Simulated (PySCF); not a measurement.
# What ωB97X-D and PBE0 cost for C6H14N2Si2

C6H14N2Si2 (SMILES Cn1ccc(C([SiH3])N[SiH3])c1) has 24 atoms, and is taken here as neutral and with spin multiplicity 1. An NMR calculation at the PBE0/pcSseg-1 level (254 basis functions) finished in 59 s in PySCF, on 1 thread of an Arm Neoverse V1. Every run below took under five minutes.

Neighbour distances include: Si–N 1.74 Å, Si–C 1.91 Å, C–N 1.37 to 1.45 Å, C–C 1.38 to 1.50 Å. NMR calculations, run with PySCF 2.14.0 (with in-house routines). Settings: pcSseg-1 (254 functions); density fitting. Each run used 1 thread of an Arm Neoverse V1.

| Method | Mean C shielding (ppm) | Mean H shielding (ppm) | HOMO–LUMO gap (eV) | Wall time | Notes |
| --- | --- | --- | --- | --- | --- |
| PBE0 | 90.0 | 26.94 | 6.66 | 59 s | continuum solvent, water |
| ωB97X-D | 89.2 | 27.24 | 10.16 | 77 s |  |

No ratio is drawn from the two times, since the runs differ in settings.

Each time is the wall time of a single run on a shared host, where other jobs can slow it. Results belong to these settings; their convergence is not shown here.
